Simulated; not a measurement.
# What PBE and B3LYP cost for MgNH2O4

MgNH2O4 has 8 atoms, and is taken here with a charge of +1 and with spin multiplicity 1. A geometry optimisation at the B3LYP-D4/def2-TZVPP level (215 basis functions) finished in 94 s, on 4 threads of an AMD EPYC (Zen 3).

Neighbour distances at the start: Mg–O 1.99 Å, Mg–N 2.39 Å, N–O 1.19 to 1.32 Å, O–H 0.98 Å. Geometry optimisations, run with an electronic-structure code. Each one ran with 4 threads of an AMD EPYC (Zen 3).
- PBE-D4 (def2-SVP, 98 functions): 24 s; energy −555.84950 hartree
- r²SCAN-D4 (def2-TZVPP, 215 functions): 54 s; energy −556.62712 hartree
- HF (6-31G*, 98 functions): 16 s; energy −554.37237 hartree
- B3LYP-D4 (def2-TZVPP, 215 functions): 94 s; energy −556.83339 hartree
- PBE0-D4 (def2-TZVPP, 215 functions): 87 s; energy −556.33717 hartree

No ratio to PBE-D4/def2-SVP is drawn for r²SCAN-D4/def2-TZVPP, B3LYP-D4/def2-TZVPP or PBE0-D4/def2-TZVPP, since the runs differ in settings.

The B3LYP-D4/def2-TZVPP run was launched with `dft run input.yaml --threads 4 --pin off --max-ram 10240MiB --backend cpu --events-out ev --progress --plain --runs-dir out`.

Times are wall-clock times, each measured once on a host shared with other jobs, which makes it rough. The times of the program are those of a development build of December 2026. Unless noted, its times include a search for a lower state from other starts. Results belong to these settings; their convergence is not shown here.
